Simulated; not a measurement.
# Si2NH3OF2: results and run times by method

Si2NH3OF2 has 9 atoms, and is taken here as neutral and with spin multiplicity 1. A run at the CCSD(T)/def2-SVP level (107 basis functions) needed 15 s, on 2 threads of an Intel Xeon Platinum 8259CL (Cascade Lake). Every run below took under a minute.

Neighbour distances include: Si–Si 2.45 Å, Si–F 1.61 Å, Si–O 1.68 Å, Si–N 1.73 Å. Single points, computed with an electronic-structure code. Hardware for each run: 2 threads of an Intel Xeon Platinum 8259CL (Cascade Lake).

| Method | Basis | Energy (hartree) | Correlation energy (hartree) | HOMO–LUMO gap (eV) | Dipole (D) | Wall time | Notes |
| --- | --- | --- | --- | --- | --- | --- | --- |
| PBE0 | def2-SVPD (161 functions) | −909.71867 | – | 8.44 | 2.31 | 6.3 s | also forces |
| MP2 | def2-TZVPP (250 functions) | −909.43219 | −1.16331 | – | – | 11 s | 14 frozen orbitals |
| CCSD(T) | def2-SVP (107 functions) | −908.55700 | −0.94240 | – | – | 15 s | 14 frozen orbitals |

No ratio to PBE0/def2-SVPD is drawn for MP2/def2-TZVPP or CCSD(T)/def2-SVP, since the runs differ in settings.

Another geometry was used too. Neighbour distances include: Si–Si 2.46 Å, Si–F 1.59 Å, Si–O 1.65 Å, Si–N 1.74 Å. Single point, computed with an electronic-structure code. Settings: def2-SVP (107 functions); no search from other starts. r²SCAN-D4 took 2.2 s on 2 threads of an Intel Xeon Platinum 8259CL (Cascade Lake). Result: energy −910.05901 hartree, HOMO–LUMO gap 6.98 eV.

The CCSD(T)/def2-SVP run was launched with `dft run input.yaml --threads 2 --pin off --max-ram 4350MiB --events-out events.jsonl --progress --plain --runs-dir runs`.

Each time is the wall time of a single run on a host shared with other jobs, which makes it rough. The times of the program are those of a development build of December 2026. Unless noted, its times include a search for a lower state from other starts. The results hold for the settings shown, and need not be converged.
